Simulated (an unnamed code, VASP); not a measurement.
# What HSE06 cost for B31As33

The system is a supercell of composition B31As33. A run at the HSE06 level (64 atoms, 1×1×1 shifted k mesh) needed 27 s in the unnamed code, on one NVIDIA GB300 GPU and 8 threads of an Arm Neoverse V2.

Cell: 64 atoms, edges of 9.536 Å, angles of 90°, 13.55 Å³ per atom. Single point with forces, populations and analysis of states, computed with the unnamed code. Settings: plane waves to 420 eV with PAW; a 1×1×1 shifted k mesh; no spin polarisation; symmetry off. HSE06 took 27 s on one NVIDIA GB300 GPU and 8 threads of an Arm Neoverse V2. Result: largest force 0.181 eV/Å.

At one k point in this cell, the results of HSE06 may be off.

The cell is the same as above. Single point with forces and stress, run with VASP 6.6.1. Settings: plane waves to 420 eV with PAW (As, B); a 1×1×1 shifted k mesh; no spin polarisation; symmetry off; PBEsol. Result: gap 0.49 eV, pressure 3.7 GPa, largest force 0.648 eV/Å.

The forces show that the atoms are well away from equilibrium.

The HSE06 run was launched with `dft run in.yaml --threads 8 --pin off --max-ram 118750MiB --runs-dir r --events-out ev --progress --plain --backend cuda --devices 0,`.

Times are wall-clock times, each measured once on a host shared with other jobs, which makes it rough. Other jobs may have used the GPU too. The unnamed code was a development build of December 2026, and later builds may differ in speed. Gaps lie between the cell's highest filled and lowest empty level on the k mesh. The results hold for the settings shown, and need not be converged.
